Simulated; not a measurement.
# Timings for C5H2ClNO: r²SCAN and PBE0

C5H2ClNO (SMILES N#Cc1ccoc1Cl) has 10 atoms, and is taken here as neutral and with spin multiplicity 3, which need not be its ground state. A run at the PBE0/def2-SVPD level (186 basis functions) took 45 s, on 2 threads of an AMD EPYC (Zen 3). Every run below took under a minute.

Neighbour distances include: C–Cl 1.70 Å, C–O 1.35 to 1.37 Å, C–N 1.17 Å, C–C 1.37 to 1.45 Å. Single point, run with an electronic-structure code. Settings: def2-SVPD (186 functions); unrestricted. PBE0 took 45 s on 2 threads of an AMD EPYC (Zen 3). Result: energy −780.85651 hartree.

Another geometry was used too. Neighbour distances include: C–Cl 1.69 Å, C–O 1.34 to 1.35 Å, C–N 1.15 Å, C–C 1.36 to 1.43 Å. Single point, computed with an electronic-structure code. Settings: def2-SVP (126 functions); unrestricted; no search from other starts. r²SCAN-D4 took 21 s on 2 threads of an AMD EPYC (Zen 3). Result: energy −781.14266 hartree.

The PBE0/def2-SVPD run was launched with `dft run input.yaml --threads 2 --pin off --max-ram 5220MiB --events-out events.jsonl --progress --plain --runs-dir runs`.

Times are wall-clock times, each measured once on a host shared with other jobs, which makes it rough. The program was a development build of December 2026, and later builds may differ in speed. Unless noted, its times include a search for a lower state from other starts. The results hold for the settings shown, and need not be converged.
